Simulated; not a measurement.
# Timings for Ga12SiN11: r²SCAN and HSE06

The system is a supercell of composition Ga12SiN11 with a charge of −1 per cell. A run at the HSE06 level (24 atoms, 1×1×1 shifted k mesh) finished in 6.0 s, on one NVIDIA H100 GPU and 4 threads of an AMD EPYC 7R13 (Zen 3). Every run below took under a minute.

Cell: 24 atoms, edges of 6.361, 6.361 and 9.542 Å, angles of 60°, 11.38 Å³ per atom. Single points with forces, populations and analysis of states, run with an electronic-structure code. Settings: a 1×1×1 shifted k mesh; no spin polarisation; symmetry off.

| Method | Basis | Gap (eV) | Largest force (eV/Å) | Wall time | Hardware |
| --- | --- | --- | --- | --- | --- |
| r²SCAN | PAW, 500 eV | 1.38 | 0.153 | 11 s | 4 threads, AMD EPYC 7R13 (Zen 3) |
| HSE06 | PAW, 420 eV | 2.29 | 0.101 | 6.0 s | 1 × NVIDIA H100 + 4 threads, AMD EPYC 7R13 (Zen 3) |

No cost ratio is given, since the runs differ in hardware and settings. At one k point in this cell, the results of HSE06 may be off.

The HSE06 run was launched with `dft run in.yaml --threads 4 --pin off --max-ram 42750MiB --runs-dir r --events-out ev --progress --plain --backend cuda --devices 0, --max-vram 37GiB`.

Times are wall-clock times, each measured once on a host shared with other jobs, which makes it rough. Other jobs may have used the GPU too. The times of the program are those of a development build of December 2026. Gaps lie between the cell's highest filled and lowest empty level on the k mesh. The 1×1×1 mesh is coarse, and a denser one would cost more. Results belong to these settings; their convergence is not shown here.
